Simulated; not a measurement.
The cost of calculations on Sn3

Sn3 has 3 atoms, and is taken here with a charge of −1 and with spin multiplicity 4, which need not be its ground state. A run at the CCSD(T)/def2-SVPD level (96 basis functions) needed 6.0 s, on 4 threads of an AMD EPYC 9R45 (Zen 5), building on an earlier run.

Neighbour distances: Sn–Sn 2.83 to 3.12 Å. Single points, computed with an electronic-structure code. Settings: unrestricted; no search from other starts; core potential; started from an earlier run. Hardware for each run: 4 threads of an AMD EPYC 9R45 (Zen 5).

Method     Basis                       Energy (hartree)  Correlation energy (hartree)  Wall time  Notes
LDA        def2-TZVPD (168 functions)  −642.00070        –                             0.70 s
PBE-D4     def2-TZVPD (168 functions)  −642.99872        –                             1.1 s
r²SCAN-D4  def2-TZVPD (168 functions)  −643.23601        –                             1.9 s
B3LYP-D4   def2-TZVPD (168 functions)  −643.21655        –                             3.5 s
HSE06-D4   def2-TZVPD (168 functions)  −643.01100        –                             2.1 s
PBE0-D4    def2-TZVPD (168 functions)  −643.01387        –                             3.7 s
PBE-QIDH   def2-TZVPD (168 functions)  −642.40641        –                             3.4 s      12 frozen orbitals
MP2        def2-TZVPD (168 functions)  −641.03915        −0.90339                      1.9 s      12 frozen orbitals
RPA@PBE    def2-TZVPD (168 functions)  −641.32598        −1.24799                      2.5 s      12 frozen orbitals
CCSD(T)    def2-SVPD (96 functions)    −640.43705        −0.31778                      6.0 s      12 frozen orbitals

No ratio to PBE-D4/def2-TZVPD is drawn for the higher levels, because of different settings or a start from an earlier run. The highest filled level lies above zero in at least one run, where the extra charge is then held only by the finite basis. ⟨S²⟩ of the unrestricted determinant reaches 4.38, against 3.75 for a pure spin state.

The CCSD(T)/def2-SVPD run was launched with:
    dft run in.yaml --threads 4 --pin off --events-out ev --progress --plain --max-ram 3916MiB

Each time is the wall time of a single run on a shared host, where other jobs can slow it. The times of the program are those of a development build of December 2026. The results hold for the settings shown, and need not be converged.
